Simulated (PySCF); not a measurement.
# What WP04 and PBE0 cost for C3H16Ge3OSi

C3H16Ge3OSi (SMILES C[Si](C)(C)[O][GeH2][GeH2][GeH3]) has 24 atoms, and is taken here as neutral and with spin multiplicity 1. An NMR calculation at the PBE0/pcSseg-1 level (295 basis functions) finished in 3.4 min in PySCF, on 1 thread of an Arm Neoverse N1.

Neighbour distances include: Ge–Ge 2.42 to 2.43 Å, Ge–O 1.78 Å, Si–O 1.67 Å, Si–C 1.87 to 1.88 Å. NMR calculations, computed with PySCF 2.14.0 (with in-house routines). Settings: pcSseg-1 (295 functions); density fitting. Hardware for each run: 1 thread of an Arm Neoverse N1.
- PBE0 (also field gradients): 3.4 min; mean C shielding 182.1 ppm, mean H shielding 29.37 ppm, HOMO–LUMO gap 7.21 eV
- WP04: 3.2 min; mean C shielding 170.5 ppm, mean H shielding 29.90 ppm, HOMO–LUMO gap 6.57 eV

No cost ratio is given, since the runs differ in settings.

Each time is the wall time of a single run on a host shared with other jobs, which makes it rough. Results belong to these settings; their convergence is not shown here.
